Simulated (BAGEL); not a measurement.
What HF and B3LYP cost for C2H3FP2

C2H3FP2 (SMILES FC1=CP1P) has 8 atoms, and is taken here as neutral and with spin multiplicity 1. A run at the B3LYP/cc-pVDZ level (93 basis functions) finished in 14 s in BAGEL, on 1 thread of an Intel Xeon Platinum 8488C (Sapphire Rapids). Every run below took under a minute.

Neighbour distances include: P–P 2.19 Å, C–P 1.83 to 1.87 Å, C–F 1.32 Å, C–C 1.30 Å. Single points, run with BAGEL 1.2.2. Settings: cc-pVDZ (93 functions); density fitting with qzvpp-jkfit. Each run used 1 thread of an Intel Xeon Platinum 8488C (Sapphire Rapids).

Method  Energy (hartree)  HOMO–LUMO gap (eV)  Dipole (D)  Wall time
HF      −858.29773        12.06               1.14        3.3 s
B3LYP   −860.50629        5.69                0.80        14 s
PBE0    −860.03344        6.09                0.81        14 s

On like hardware and at like settings, PBE0 took about 4.3 times as long as HF.

The B3LYP run was launched with:
    BAGEL_NUM_THREADS=1 BAGEL job.json > job.out

Each time is the wall time of a single run on a host shared with other jobs, which makes it rough. Results belong to these settings; their convergence is not shown here.
